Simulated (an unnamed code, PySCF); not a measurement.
# Timings for C3H5NOSi: r²SCAN and more

C3H5NOSi (SMILES C#CC(=O)N[SiH3]) has 11 atoms, and is taken here as neutral and with spin multiplicity 1.

Neighbour distances include: Si–N 1.76 Å, C–O 1.22 Å, C–N 1.35 Å, C–C 1.20 to 1.44 Å. Single points, computed with the unnamed code. Each one ran with 2 threads of an Arm Neoverse V1.

| Method | Basis | Energy (hartree) | Wall time | Notes |
| --- | --- | --- | --- | --- |
| r²SCAN-D4 | def2-SVP (113 functions) | −536.30591 | 1.9 s | no search from other starts |
| HF | STO-3G (39 functions) | −528.21531 | 0.20 s |  |

No ratio is drawn from the two times, since the runs differ in settings.

Another geometry was used too. Neighbour distances include: Si–N 1.75 Å, C–O 1.21 Å, C–N 1.38 Å, C–C 1.20 to 1.44 Å. NMR calculation with field gradients, run with PySCF 2.14.0 (with in-house routines). Settings: pcSseg-1 (134 functions); density fitting; PBE0. Result: mean C shielding 77.2 ppm, mean H shielding 27.55 ppm, HOMO–LUMO gap 6.44 eV.

The r²SCAN-D4/def2-SVP run was launched with `dft run input.yaml --threads 2 --pin off --max-ram 4350MiB --events-out events.jsonl --progress --plain --runs-dir runs`.

Each time is the wall time of a single run on a host shared with other jobs, which makes it rough. The times of the unnamed code are those of a development build of December 2026. Unless noted, its times include a search for a lower state from other starts. The results hold for the settings shown, and need not be converged.
